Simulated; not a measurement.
# The cost of calculations on C4H4ClNO

C4H4ClNO (SMILES Cc1nc(Cl)co1) has 11 atoms, and is taken here as neutral and with spin multiplicity 1. A run at the CCSD(T)/def2-SVP level (122 basis functions) needed 35 s, on 2 threads of an Intel Xeon at 2.5 GHz (Skylake/Cascade Lake). Every run below took under a minute.

Neighbour distances include: C–Cl 1.72 Å, C–O 1.37 Å, C–N 1.31 to 1.38 Å, C–C 1.37 to 1.49 Å. Single points, run with an electronic-structure code. Each one ran with 2 threads of an Intel Xeon at 2.5 GHz (Skylake/Cascade Lake).
- MP2 (def2-TZVPP, 284 functions; 11 frozen orbitals): 23 s; energy −743.96589 hartree, correlation energy −1.25833 hartree
- CCSD(T) (def2-SVP, 122 functions; 11 frozen orbitals): 35 s; energy −743.30750 hartree, correlation energy −1.08427 hartree

No cost ratio is given, since the runs differ in settings.

Another geometry was used too. Neighbour distances include: C–Cl 1.69 Å, C–O 1.34 to 1.35 Å, C–N 1.30 to 1.36 Å, C–C 1.36 to 1.48 Å. Single point, computed with an electronic-structure code. Settings: def2-SVP (122 functions); no search from other starts. r²SCAN-D4 took 3.6 s on 2 threads of an Intel Xeon at 2.5 GHz (Skylake/Cascade Lake). Result: energy −744.45459 hartree, HOMO–LUMO gap 5.01 eV.

The CCSD(T)/def2-SVP run was launched with `dft run input.yaml --threads 2 --pin off --max-ram 5220MiB --events-out events.jsonl --progress --plain --runs-dir runs`.

Times are wall-clock times, each measured once on a host shared with other jobs, which makes it rough. The times of the program are those of a development build of December 2026. Unless noted, its times include a search for a lower state from other starts. Results belong to these settings; their convergence is not shown here.
